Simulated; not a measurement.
# BNH6Se: results and run times by method

BNH6Se (SMILES [NH3+][BH2-][SeH]) has 9 atoms, and is taken here as neutral and with spin multiplicity 3, which need not be its ground state. A run at the PBE0/def2-TZVPD level (185 basis functions) needed 13 s, on 2 threads of an Arm Neoverse V1. Every run below took under a minute.

Neighbour distances include: B–Se 2.04 Å, B–N 1.64 Å, Se–H 1.47 Å, N–H 1.02 to 1.03 Å. Single point, computed with an electronic-structure code. Settings: def2-TZVPD (185 functions); unrestricted. PBE0 took 13 s on 2 threads of an Arm Neoverse V1. Result: energy −2484.28219 hartree.

Another geometry was used too. Neighbour distances include: B–Se 2.07 Å, B–N 1.63 Å, Se–H 1.43 Å, N–H 1.02 Å. Single point, run with an electronic-structure code. Settings: def2-SVP (90 functions); unrestricted; no search from other starts. r²SCAN-D4 took 2.8 s on 2 threads of an Arm Neoverse V1. Result: energy −2484.19617 hartree.

The PBE0/def2-TZVPD run was launched with `dft run input.yaml --threads 2 --pin off --max-ram 4350MiB --events-out events.jsonl --progress --plain --runs-dir runs`.

Times are wall-clock times, each measured once on a host shared with other jobs, which makes it rough. The times of the program are those of a development build of December 2026. Unless noted, its times include a search for a lower state from other starts. Results belong to these settings; their convergence is not shown here.
